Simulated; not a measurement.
# C2H4BNa at 2 levels of theory: results, times and hardware

C2H4BNa has 8 atoms, and is taken here as neutral and with spin multiplicity 1. A run at the r²SCAN-D4/def2-SVP level (77 basis functions) took 2.2 s, on 1 thread of an Arm Neoverse V1. Every run below took under ten seconds.

Neighbour distances include: Na–C 2.42 Å, Na–B 2.41 Å, C–C 1.31 Å, B–C 1.45 Å. Single points, run with an electronic-structure code. Each one ran with 1 thread of an Arm Neoverse V1.
- r²SCAN-D4 (def2-SVP, 77 functions; no search from other starts): 2.2 s; energy −265.46961 hartree
- HF (STO-3G, 28 functions): 0.14 s; energy −261.28174 hartree

No ratio is drawn from the two times, since the runs differ in settings.

The r²SCAN-D4/def2-SVP run was launched with `dft run input.yaml --threads 1 --pin off --max-ram 2610MiB --events-out events.jsonl --progress --plain --runs-dir runs`.

Each time is the wall time of a single run on a host shared with other jobs, which makes it rough. The times of the program are those of a development build of December 2026. Unless noted, its times include a search for a lower state from other starts. Results belong to these settings; their convergence is not shown here.
